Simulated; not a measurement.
# What BLYP and CCSD(T) cost for CH7BSi2

CH7BSi2 has 11 atoms, and is taken here as neutral and with spin multiplicity 1. A run at the CCSD(T)/def2-TZVPP level (244 basis functions) finished in 9.7 min, on 2 threads of an Arm Neoverse V1.

Neighbour distances include: Si–Si 2.41 Å, Si–C 1.94 Å, B–Si 1.95 to 2.22 Å, B–C 1.54 Å. Single points, computed with an electronic-structure code. Hardware for each run: 2 threads of an Arm Neoverse V1.

| Method | Basis | Energy (hartree) | Correlation energy (hartree) | HOMO–LUMO gap (eV) | Dipole (D) | Wall time | Notes |
| --- | --- | --- | --- | --- | --- | --- | --- |
| BLYP-D4 | def2-TZVPP (244 functions) | −646.11474 | – | 3.79 | – | 3.9 s |  |
| revPBE-D4 | def2-TZVPP (244 functions) | −646.04090 | – | 3.79 | – | 3.8 s |  |
| B97M-V | def2-TZVPP (244 functions) | −646.02274 | – | 4.15 | – | 18 s |  |
| r²SCAN-D4 | def2-TZVPP (244 functions) | −646.05773 | – | 4.17 | 0.70 | 9.0 s | also forces |
| HSE06-D4 | def2-TZVPP (244 functions) | −645.80989 | – | 4.83 | – | 6.0 s |  |
| PBE0-D4 | def2-TZVPP (244 functions) | −645.82856 | – | 5.60 | – | 5.5 s |  |
| ωB97X-V | def2-TZVPP (244 functions) | −646.04181 | – | 9.82 | – | 15 s |  |
| PBE-QIDH | def2-TZVPP (244 functions) | −645.63617 | – | – | – | 11 s | 12 frozen orbitals |
| MP2 | def2-QZVPP (464 functions) | −645.06509 | −0.56324 | – | – | 38 s | 12 frozen orbitals |
| RPA@PBE | def2-TZVPP (244 functions) | −645.40471 | −0.97501 | – | – | 8.0 s | 12 frozen orbitals |
| CCSD(T) | def2-TZVPP (244 functions) | −645.09104 | −0.60971 | – | – | 9.7 min | 12 frozen orbitals |

At the same numerical settings on the same kind of machine, PBE-QIDH/def2-TZVPP took about 2.7 times as long as BLYP-D4/def2-TZVPP, RPA@PBE/def2-TZVPP about 2.0 times and CCSD(T)/def2-TZVPP about 150 times. No ratio to BLYP-D4/def2-TZVPP is drawn for r²SCAN-D4/def2-TZVPP or MP2/def2-QZVPP, since the runs differ in settings.

Neighbour distances at the start include: Si–Si 2.44 Å, Si–C 1.96 Å, B–Si 1.95 to 2.21 Å, B–C 1.55 Å. Geometry optimisations, computed with an electronic-structure code.

| Method | Basis | Energy (hartree) | Dipole (D) | Wall time | Hardware |
| --- | --- | --- | --- | --- | --- |
| r²SCAN-D4 | def2-SVP (99 functions) | −645.78451 | 0.79 | 47 s | 1 thread, Arm Neoverse V2 |
| PBE0-D4 | def2-TZVP (178 functions) | −645.82693 | 0.65 | 56 s | 2 threads, Arm Neoverse V1 |

No ratio is drawn from the two times, since the runs differ in hardware and settings.

The CCSD(T)/def2-TZVPP run was launched with `dft run in.yaml --threads 2 --pin off --events-out ev --progress --plain --max-ram 4352MiB`.

Times are wall-clock times, each measured once on a shared host, where other jobs can slow it. The program was a development build of December 2026, and later builds may differ in speed. Unless noted, its times include a search for a lower state from other starts. Results belong to these settings; their convergence is not shown here.
